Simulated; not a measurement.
# The cost of calculations on CsCoCl4

The system is a crystal of composition CsCoCl4. A run at the r²SCAN level (6 atoms, 6×6×10 k mesh) took 4.8 min, on 1 thread of an Arm Neoverse V1. Every run below took under five minutes.

Starting cell: 6 atoms, space group Cmmm, edges of 6.511, 6.511 and 4.251 Å, angles of 90°, 90° and 91°, 30.04 Å³ per atom. Relaxation of cell and atoms, computed with an electronic-structure code. Further output: populations. Settings: plane waves to 420 eV with PAW; a 2×2×3 k mesh; spin-polarised. PBE took 77 s on 1 thread of an Arm Neoverse V1. Result: relaxed volume 32.84 Å³/atom, gap 0.22 eV, net moment 3.87 μB.

Another cell: 6 atoms, space group Cmmm, edges of 7.181, 7.181 and 3.850 Å, angles of 90°, 90° and 90.4°, 33.08 Å³ per atom. Single point with forces, stress and populations, run with an electronic-structure code. Settings: plane waves to 500 eV with PAW; a 6×6×10 k mesh; spin-polarised. r²SCAN took 4.8 min on 1 thread of an Arm Neoverse V1. Result: gap 0.76 eV, pressure −0.8 GPa, largest force 0.121 eV/Å, net moment 4.00 μB.

The r²SCAN run was launched with `dft run input.yaml --threads 1 --pin off --max-ram 2560MiB --backend cpu --events-out ev --progress --plain --runs-dir out`.

Times are wall-clock times, each measured once on a shared host, where other jobs can slow it. The program was a development build of December 2026, and later builds may differ in speed. With spin, its times can include a search for a lower state. Gaps are read on the k mesh, which can miss the band edges. Some runs may not have reached the lowest state. The results hold for the settings shown, and need not be converged.
